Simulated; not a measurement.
# How long does CCSD(T) take for C4H12BFN2?

C4H12BFN2 has 20 atoms, and is taken here as neutral and with spin multiplicity 1. A run at the CCSD(T)/def2-TZVPP level needed 18 s, on one NVIDIA H100 GPU and 4 threads of an AMD EPYC 7R13 (Zen 3).

Neighbour distances: B–F 1.36 Å, C–N 1.44 Å, B–N 1.42 Å, C–H 1.10 to 1.11 Å. Single points, run with an electronic-structure code. Settings: def2-TZVPP.

| Method | Energy (hartree) | Dipole (D) | Wall time | Hardware | Notes |
| --- | --- | --- | --- | --- | --- |
| LDA | −390.81319 | 1.77 | 1.4 s | 8 threads, Intel Xeon 6975P-C (Granite Rapids) | also forces |
| PBE-D4 | −393.63973 | 1.69 | 2.0 s | 8 threads, Intel Xeon 6975P-C (Granite Rapids) | also forces |
| B97M-V | −394.08237 | 1.64 | 5.7 s | 8 threads, Intel Xeon 6975P-C (Granite Rapids) | also forces |
| r²SCAN-D4 | −393.90596 | 1.72 | 2.9 s | 8 threads, Intel Xeon 6975P-C (Granite Rapids) | also forces |
| B3LYP-D4 | −394.16337 | 1.76 | 3.9 s | 8 threads, Intel Xeon 6975P-C (Granite Rapids) | also forces |
| PBE0-D4 | −393.68079 | 1.77 | 3.8 s | 8 threads, Intel Xeon 6975P-C (Granite Rapids) | also forces |
| ωB97M-V | −393.95322 | 1.73 | 7.1 s | 8 threads, Intel Xeon 6975P-C (Granite Rapids) | also forces |
| B2PLYP | −393.80432 | – | 5.1 s | 8 threads, Intel Xeon 6975P-C (Granite Rapids) |  |
| MP2 | −393.22382 | – | 4.1 s | 8 threads, Intel Xeon 6975P-C (Granite Rapids) |  |
| CCSD(T) | −393.34365 | – | 18 s | 1 × NVIDIA H100 + 4 threads, AMD EPYC 7R13 (Zen 3) |  |

At the same numerical settings on the same kind of machine, r²SCAN-D4 took about 1.5 times as long as PBE-D4, and ωB97M-V about 3.6 times. No ratio to PBE-D4 is drawn for B2PLYP, MP2 or CCSD(T), since the runs differ in hardware or settings.

The MP2 run was launched with `dft run input.yaml --threads 8 --pin off --max-ram 18432MiB --backend cpu --events-out ev --progress --plain --runs-dir out`.

Times are wall-clock times, each measured once on a shared host, where other jobs can slow it. Other jobs may have used the GPU too. The program was a development build of December 2026, and later builds may differ in speed. Unless noted, its times include a search for a lower state from other starts. Results belong to these settings; their convergence is not shown here.
